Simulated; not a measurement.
The cost of calculations on GeSiSbH2F

GeSiSbH2F has 6 atoms, and is taken here as neutral and with spin multiplicity 1. A run at the r²SCAN-D4/def2-SVP level (100 basis functions) took 4.2 s, on 1 thread of an Arm Neoverse V1. Every run below took under ten seconds.

Neighbour distances include: Si–Sb 1.99 Å, Sb–F 1.92 Å, Ge–Si 1.81 Å, Ge–H 1.60 Å. Single points, run with an electronic-structure code. Each one ran with 1 thread of an Arm Neoverse V1.

Method     Basis                     Energy (hartree)  Wall time  Notes
r²SCAN-D4  def2-SVP (100 functions)  −2706.97496       4.2 s      no search from other starts; core potential
HF         STO-3G (61 functions)     −8687.48976       1.8 s

No cost ratio is given, since the runs differ in settings.

The r²SCAN-D4/def2-SVP run was launched with:
    dft run input.yaml --threads 1 --pin off --max-ram 2610MiB --events-out events.jsonl --progress --plain --runs-dir runs

Each time is the wall time of a single run on a shared host, where other jobs can slow it. The program was a development build of December 2026, and later builds may differ in speed. Unless noted, its times include a search for a lower state from other starts. The results hold for the settings shown, and need not be converged.
